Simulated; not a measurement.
# Cs4Cl4 at 8 levels of theory: results, times and hardware

Cs4Cl4 has 8 atoms, and is taken here with a charge of −1 and with spin multiplicity 2. A run at the RPA@PBE/def2-TZVPD level (312 basis functions) needed 42 s, on 4 threads of an Arm Neoverse V2, building on an earlier run. Every run below took under a minute.

Neighbour distances: Cs–Cs 4.48 to 5.72 Å, Cs–Cl 3.27 to 3.40 Å. Single points, run with an electronic-structure code. Settings: def2-TZVPD (312 functions); unrestricted; no search from other starts; core potential; started from an earlier run. Each run used 4 threads of an Arm Neoverse V2.

| Method | Energy (hartree) | Correlation energy (hartree) | Wall time | Notes |
| --- | --- | --- | --- | --- |
| PBE-D4 | −1921.24325 | – | 27 s | also forces |
| revPBE-D4 | −1921.75106 | – | 26 s |  |
| r²SCAN-D4 | −1921.89554 | – | 53 s |  |
| LC-ωPBE | −1921.56533 | – | 41 s |  |
| PBE0-D4 | −1921.36620 | – | 34 s |  |
| PBE-QIDH | −1920.79092 | – | 49 s | 20 frozen orbitals |
| MP2 | −1919.19662 | −1.23026 | 26 s | 20 frozen orbitals |
| RPA@PBE | −1919.86324 | −1.96346 | 42 s | 20 frozen orbitals |

No ratio to PBE-D4 is drawn for the higher levels, since the runs differ in settings. The highest filled level lies above zero in at least one run, where the extra charge is then held only by the finite basis.

The RPA@PBE run was launched with `dft run in.yaml --threads 4 --pin off --events-out ev --progress --plain --max-ram 4787MiB`.

Times are wall-clock times, each measured once on a host shared with other jobs, which makes it rough. The program was a development build of December 2026, and later builds may differ in speed. The results hold for the settings shown, and need not be converged.
